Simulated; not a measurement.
# What r²SCAN and CCSD(T) cost for C5H8BN

C5H8BN (SMILES Bc1[nH]ccc1C) has 15 atoms, and is taken here as neutral and with spin multiplicity 1. A run at the CCSD(T)/def2-SVP level (138 basis functions) took 29 s, on 2 threads of an Intel Xeon Platinum 8488C (Sapphire Rapids). Every run below took under a minute.

Neighbour distances include: C–N 1.35 to 1.40 Å, C–C 1.40 to 1.50 Å, B–C 1.50 Å, N–H 1.01 Å. Single points, computed with an electronic-structure code. Each run used 2 threads of an Intel Xeon Platinum 8488C (Sapphire Rapids).

| Method | Basis | Energy (hartree) | Correlation energy (hartree) | Wall time | Notes |
| --- | --- | --- | --- | --- | --- |
| MP2 | def2-TZVPP (329 functions) | −274.33452 | −1.11922 | 14 s | 7 frozen orbitals |
| CCSD(T) | def2-SVP (138 functions) | −273.92969 | −1.01135 | 29 s | 7 frozen orbitals |

No cost ratio is given, since the runs differ in settings.

Another geometry was used too. Neighbour distances include: C–N 1.34 to 1.38 Å, C–C 1.38 to 1.49 Å, B–C 1.51 Å, N–H 1.01 Å. Single point, run with an electronic-structure code. Settings: def2-SVP (138 functions); no search from other starts. r²SCAN-D4 took 2.0 s on 2 threads of an Intel Xeon Platinum 8488C (Sapphire Rapids). Result: energy −274.57277 hartree, HOMO–LUMO gap 3.76 eV.

The CCSD(T)/def2-SVP run was launched with `dft run input.yaml --threads 2 --pin off --max-ram 5220MiB --events-out events.jsonl --progress --plain --runs-dir runs`.

Each time is the wall time of a single run on a host shared with other jobs, which makes it rough. The program was a development build of December 2026, and later builds may differ in speed. Unless noted, its times include a search for a lower state from other starts. The results hold for the settings shown, and need not be converged.
